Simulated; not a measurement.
# Timings for CH5BCl2Si: HF and r²SCAN

CH5BCl2Si (SMILES CB(Cl)[SiH2]Cl) has 10 atoms, and is taken here as neutral and with spin multiplicity 1. A run at the r²SCAN-D4/def2-SVP level (107 basis functions) finished in 1.0 s, on 2 threads of an Intel Xeon 6975P-C (Granite Rapids). Every run below took under ten seconds.

Neighbour distances include: Si–Cl 2.03 Å, B–Cl 1.71 Å, B–Si 1.98 Å, B–C 1.58 Å. Single points, computed with an electronic-structure code. Each one ran with 2 threads of an Intel Xeon 6975P-C (Granite Rapids).

| Method | Basis | Energy (hartree) | HOMO–LUMO gap (eV) | Wall time | Notes |
| --- | --- | --- | --- | --- | --- |
| r²SCAN-D4 | def2-SVP (107 functions) | −1275.38383 | 4.29 | 1.0 s | no search from other starts |
| HF | STO-3G (42 functions) | −1259.56006 | – | 0.16 s |  |

No cost ratio is given, since the runs differ in settings.

The r²SCAN-D4/def2-SVP run was launched with `dft run input.yaml --threads 2 --pin off --max-ram 4350MiB --events-out events.jsonl --progress --plain --runs-dir runs`.

Times are wall-clock times, each measured once on a shared host, where other jobs can slow it. The program was a development build of December 2026, and later builds may differ in speed. Unless noted, its times include a search for a lower state from other starts. The results hold for the settings shown, and need not be converged.
